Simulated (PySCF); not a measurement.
# How long does PBE0 take for C7H8F2?

C7H8F2 (SMILES FC1C2C=CC1(F)CC2) has 17 atoms, and is taken here as neutral and with spin multiplicity 1. A run at the PBE0/def2-SVPD level (250 basis functions) took 45 s in PySCF, on 1 thread of an Intel Xeon at 2.5 GHz.

Neighbour distances: C–F 1.36 Å, C–C 1.34 to 1.56 Å, C–H 1.09 to 1.10 Å. NMR calculation with field gradients, computed with PySCF 2.14.0 (with in-house routines). Settings: pcSseg-1 (193 functions); density fitting; continuum solvent, chloroform. WP04 took 77 s on 1 thread of an Intel Xeon at 2.5 GHz. Result: mean C shielding 85.7 ppm, mean H shielding 28.30 ppm, HOMO–LUMO gap 6.33 eV.

The geometry is the same as above. Single point, computed with PySCF 2.14.0 (with in-house routines). Settings: def2-SVPD (250 functions); density fitting; continuum solvent, chloroform. PBE0 took 45 s on 1 thread of an Intel Xeon at 2.5 GHz. Result: energy −470.38629 hartree, HOMO–LUMO gap 7.28 eV, dipole 3.91 D.

Each time is the wall time of a single run on a host shared with other jobs, which makes it rough. Results belong to these settings; their convergence is not shown here.
